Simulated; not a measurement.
# The cost of calculations on CH6BFGeSi

CH6BFGeSi (SMILES [F][GeH]1[CH2][B]1[SiH3]) has 11 atoms, and is taken here as neutral and with spin multiplicity 3, which need not be its ground state. A run at the PBE0-DH/6-31G level (79 basis functions) needed 2.7 s, on 4 threads of an Arm Neoverse V1. Every run below took under ten seconds.

Neighbour distances include: Ge–F 1.74 Å, Ge–C 2.36 Å, B–Ge 1.97 Å, B–Si 1.99 Å. Single point, run with an electronic-structure code. Settings: STO-3G (48 functions); unrestricted; density fitting. BLYP-D3(BJ)-ATM took 2.6 s on 4 threads of an Arm Neoverse V1. Result: energy −2503.00866 hartree.

Another geometry was used too. Neighbour distances include: Ge–F 1.83 Å, B–Ge 2.06 Å, B–Si 2.09 Å, B–C 1.53 Å. The geometry need not be a minimum. Single point, run with an electronic-structure code. Settings: 6-31G (79 functions); unrestricted; no search from other starts. PBE0-DH (17 frozen orbitals) took 2.7 s on 4 threads of an Arm Neoverse V1. Result: energy −2531.57981 hartree.

The PBE0-DH/6-31G run was launched with `dft run in.yaml --threads 4 --pin off --events-out ev --progress --plain --max-ram 10444MiB`.

Times are wall-clock times, each measured once on a host shared with other jobs, which makes it rough. The times of the program are those of a development build of December 2026. Unless noted, its times include a search for a lower state from other starts. The results hold for the settings shown, and need not be converged.
